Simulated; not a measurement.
# Nb2Te4: results and run times by method

Nb2Te4 has 6 atoms, and is taken here as neutral and with spin multiplicity 3, which need not be its ground state. A run at the MP2/def2-TZVP level (280 basis functions) needed 1.9 min, on 4 threads of an AMD EPYC 7B13 (Zen 3), building on an earlier run. Every run below took under five minutes.

Neighbour distances: Nb–Te 2.52 to 2.75 Å, Nb–Nb 2.64 Å. Single points, computed with an electronic-structure code. Settings: def2-TZVP (280 functions); unrestricted; no search from other starts; core potential; started from an earlier run. Each one ran with 4 threads of an AMD EPYC 7B13 (Zen 3).
- PBE-D4: 26 s; energy −1186.35338 hartree
- r²SCAN-D4: 63 s; energy −1186.79028 hartree
- HF: 64 s; energy −1180.93336 hartree
- PBE0-D4: 42 s; energy −1186.32393 hartree
- r²SCANh-D4: 61 s; energy −1186.69959 hartree
- MP2 (16 frozen orbitals): 1.9 min; energy −1183.54585 hartree, correlation energy −2.61250 hartree

No ratio to PBE-D4 is drawn for the higher levels, because of a start from an earlier run. ⟨S²⟩ of the unrestricted determinant reaches 3.18, against 2.00 for a pure spin state.

The MP2 run was launched with `dft run in.yaml --threads 4 --pin off --events-out ev --progress --plain --max-ram 4787MiB`.

Times are wall-clock times, each measured once on a host shared with other jobs, which makes it rough. The program was a development build of December 2026, and later builds may differ in speed. Results belong to these settings; their convergence is not shown here.
